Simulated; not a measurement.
# ZnBNH: results and run times by method

ZnBNH (SMILES N=[B][Zn]) has 4 atoms, and is taken here as neutral and with spin multiplicity 2. A run at the CCSD(T)/def2-TZVP level (116 basis functions) finished in 75 s, on 1 thread of an Intel Xeon at 2.5 GHz (Skylake/Cascade Lake). Every run below took under five minutes.

Neighbour distances: Zn–B 2.07 Å, B–N 1.25 Å, N–H 1.00 Å. Single points, run with an electronic-structure code. Settings: unrestricted. Each run used 1 thread of an Intel Xeon at 2.5 GHz (Skylake/Cascade Lake).
- PBE0 (def2-TZVPD, 134 functions; also forces): 14 s; energy −1859.24360 hartree, dipole 0.51 D
- CCSD(T) (def2-TZVP, 116 functions; 7 frozen orbitals): 75 s; energy −1858.42423 hartree, correlation energy −0.89797 hartree

No ratio is drawn from the two times, since the runs differ in settings.

Another geometry was used too. Neighbour distances: Zn–B 2.11 Å, B–N 1.26 Å, N–H 0.99 Å. Single point, run with an electronic-structure code. Settings: def2-SVP (64 functions); unrestricted; no search from other starts. r²SCAN-D4 took 5.7 s on 1 thread of an Intel Xeon at 2.5 GHz (Skylake/Cascade Lake). Result: energy −1859.16305 hartree.

The CCSD(T)/def2-TZVP run was launched with `dft run input.yaml --threads 1 --pin off --max-ram 2610MiB --events-out events.jsonl --progress --plain --runs-dir runs`.

Each time is the wall time of a single run on a shared host, where other jobs can slow it. The program was a development build of December 2026, and later builds may differ in speed. Unless noted, its times include a search for a lower state from other starts. Results belong to these settings; their convergence is not shown here.
